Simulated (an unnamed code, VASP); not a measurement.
# Hg12Cd4Te16 at 2 levels of theory: results, times and hardware

The system is an interface cell of composition Hg12Cd4Te16. A run at the HSE06 level (32 atoms, 4×4×1 k mesh) finished in 68 s in the unnamed code, on one NVIDIA GB200 GPU and 8 threads of an Arm Neoverse V2.

Cell: 32 atoms, edges of 4.589, 4.589 and 52.184 Å, angles of 90°. Single point with forces, populations and analysis of states, computed with the unnamed code. Settings: plane waves to 420 eV with PAW; a 4×4×1 k mesh; no spin polarisation. HSE06 took 68 s on one NVIDIA GB200 GPU and 8 threads of an Arm Neoverse V2. Result: gap 0.21 eV, largest force 0.024 eV/Å.

Another structure of this composition: 32 atoms, edges of 4.589, 4.589 and 52.134 Å, angles of 90°. Single point with forces and stress, computed with VASP 6.6.1. Settings: plane waves to 400 eV with PAW (Cd, Hg, Te); a 6×6×1 k mesh; no spin polarisation; PBEsol. Result: no gap, largest force 0.041 eV/Å.

The HSE06 run was launched with `dft run in.yaml --threads 8 --pin off --max-ram 118750MiB --runs-dir r --events-out ev --progress --plain --backend cuda --devices 0, --max-vram 170GiB`.

Each time is the wall time of a single run on a shared host, where other jobs can slow it. Other jobs may have used the GPU too. The unnamed code was a development build of December 2026, and later builds may differ in speed. Gaps lie between the cell's highest filled and lowest empty level on the k mesh. The results hold for the settings shown, and need not be converged.
